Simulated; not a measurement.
# What LDA and ωB97 cost for CH7Ga2N

CH7Ga2N has 11 atoms, and is taken here with a charge of +1 and with spin multiplicity 2. A run at the ωB97/def2-mTZVPP level (150 basis functions) finished in 29 s, on 4 threads of an Arm Neoverse V1. Every run below took under a minute.

Neighbour distances include: Ga–Ga 2.76 Å, Ga–N 2.04 Å, Ga–C 2.21 Å, Ga–H 1.77 to 1.78 Å. The geometry need not be a minimum. Single point with forces, run with an electronic-structure code. Settings: def2-mTZVPP (150 functions); unrestricted; density fitting. ωB97 took 29 s on 4 threads of an Arm Neoverse V1. Result: energy −3946.69464 hartree.

Another geometry was used too. Neighbour distances include: Ga–Ga 2.39 Å, Ga–N 1.73 Å, Ga–C 2.03 Å, Ga–H 1.46 to 1.85 Å. The geometry need not be a minimum. Single point, computed with an electronic-structure code. Settings: 6-31G (86 functions); unrestricted; density fitting. LDA took 3.0 s on 4 threads of an Arm Neoverse V1. Result: energy −3938.74561 hartree.

The ωB97/def2-mTZVPP run was launched with `dft run in.yaml --threads 4 --pin off --events-out ev --progress --plain --max-ram 10444MiB`.

Times are wall-clock times, each measured once on a shared host, where other jobs can slow it. The program was a development build of December 2026, and later builds may differ in speed. Unless noted, its times include a search for a lower state from other starts. The results hold for the settings shown, and need not be converged.
